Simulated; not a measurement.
# B2H2O2Cl4: results and run times by method

B2H2O2Cl4 has 10 atoms, and is taken here with a charge of −1 and with spin multiplicity 2. A run at the PBE0/def2-SVPD level (210 basis functions) finished in 14 s, on 2 threads of an Arm Neoverse V1. Every run below took under a minute.

Neighbour distances: B–Cl 1.79 Å, B–O 1.54 Å, O–H 0.97 Å. Single point, run with an electronic-structure code. Settings: def2-SVPD (210 functions); unrestricted; no search from other starts. PBE0 took 14 s on 2 threads of an Arm Neoverse V1. Result: energy −2040.90536 hartree.

Another geometry was used too. Neighbour distances: B–Cl 1.78 to 1.80 Å, B–O 1.54 Å, O–H 0.97 Å. Single point with forces, computed with an electronic-structure code. Settings: aug-cc-pVDZ (218 functions); unrestricted. SVWN5 took 7.0 s on 4 threads of an Intel Xeon Platinum 8488C (Sapphire Rapids). Result: energy −2034.96232 hartree.

The PBE0/def2-SVPD run was launched with `dft run input.yaml --threads 2 --pin off --max-ram 6090MiB --events-out events.jsonl --progress --plain --runs-dir runs`.

Times are wall-clock times, each measured once on a host shared with other jobs, which makes it rough. The program was a development build of December 2026, and later builds may differ in speed. Unless noted, its times include a search for a lower state from other starts. The results hold for the settings shown, and need not be converged.
